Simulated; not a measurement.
# How long does r²SCAN take for Ca5Cd3F16?

The system is a periodic cell of composition Ca5Cd3F16. A run at the r²SCAN level (96 atoms, 1×1×1 shifted k mesh) needed 6.7 s, on one NVIDIA GB300 GPU and 8 threads of an Arm Neoverse V2.

Cell: 96 atoms, space group P-1, edges of 10.816 Å, angles of 90°, 13.18 Å³ per atom. Single point with forces, populations and analysis of states, run with an electronic-structure code. Settings: plane waves to 500 eV with PAW; a 1×1×1 shifted k mesh; no spin polarisation; symmetry off. r²SCAN took 6.7 s on one NVIDIA GB300 GPU and 8 threads of an Arm Neoverse V2. Result: gap 5.55 eV, largest force 0.038 eV/Å.

Starting cell: 96 atoms, space group P1, edges of 10.814 Å, angles of 90°, 13.17 Å³ per atom. Relaxation of the atoms and part of the cell, run with an electronic-structure code. Further output: populations. Settings: plane waves to 420 eV with PAW; a 1×1×1 shifted k mesh; no spin polarisation; symmetry off. PBEsol took 7.4 s on one NVIDIA GB300 GPU and 8 threads of an Arm Neoverse V2. Result: relaxed volume 13.18 Å³/atom, gap 4.72 eV.

The r²SCAN run was launched with `dft run in.yaml --threads 8 --pin off --max-ram 118750MiB --runs-dir r --events-out ev --progress --plain --backend cuda --devices 0,`.

Times are wall-clock times, each measured once on a host shared with other jobs, which makes it rough. Other jobs may have used the GPU too. The times of the program are those of a development build of December 2026. Gaps are read on the k mesh, which can miss the band edges. The results hold for the settings shown, and need not be converged.
